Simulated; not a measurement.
Timings for C20H4ClCrF8N4: PBE, PBE0 and more

C20H4ClCrF8N4 has 38 atoms, and is taken here with a charge of −1 and with spin multiplicity 3, which need not be its ground state. A run at the PBE0-D4/def2-SVP level (517 basis functions) needed 15 s, on one NVIDIA H100 GPU and 2 threads of an AMD EPYC 7R13 (Zen 3). Every run below took under a minute.

Neighbour distances include: Cr–Cl 2.19 Å, Cr–N 2.04 Å, C–F 1.33 Å, C–N 1.38 Å. Single points, computed with an electronic-structure code. Settings: def2-SVP (517 functions); unrestricted; no search from other starts; density fitting. Each one ran with one NVIDIA H100 GPU and 2 threads of an AMD EPYC 7R13 (Zen 3).

Method     Energy (hartree)  Wall time  Notes
BLYP-D4    −3285.35894       7.0 s      started from an earlier run
PBE-D4     −3283.34916       10 s       started from an earlier run
r²SCAN-D4  −3284.68391       8.5 s      started from an earlier run
PBE0-D4    −3283.38958       15 s
ωB97M-V    −3284.96055       19 s       started from an earlier run

No ratio to PBE-D4 is drawn for r²SCAN-D4, PBE0-D4 or ωB97M-V, because of different settings or a start from an earlier run. ⟨S²⟩ of the unrestricted determinant reaches 3.06, against 2.00 for a pure spin state.

The PBE0-D4 run was launched with:
    dft run in.yaml --threads 2 --pin off --events-out ev --progress --plain --max-ram 20480MiB --backend cuda --devices 0, --max-vram 18GiB

Times are wall-clock times, each measured once on a host shared with other jobs, which makes it rough. Other jobs may have used the GPU too. The program was a development build of December 2026, and later builds may differ in speed. Results belong to these settings; their convergence is not shown here.
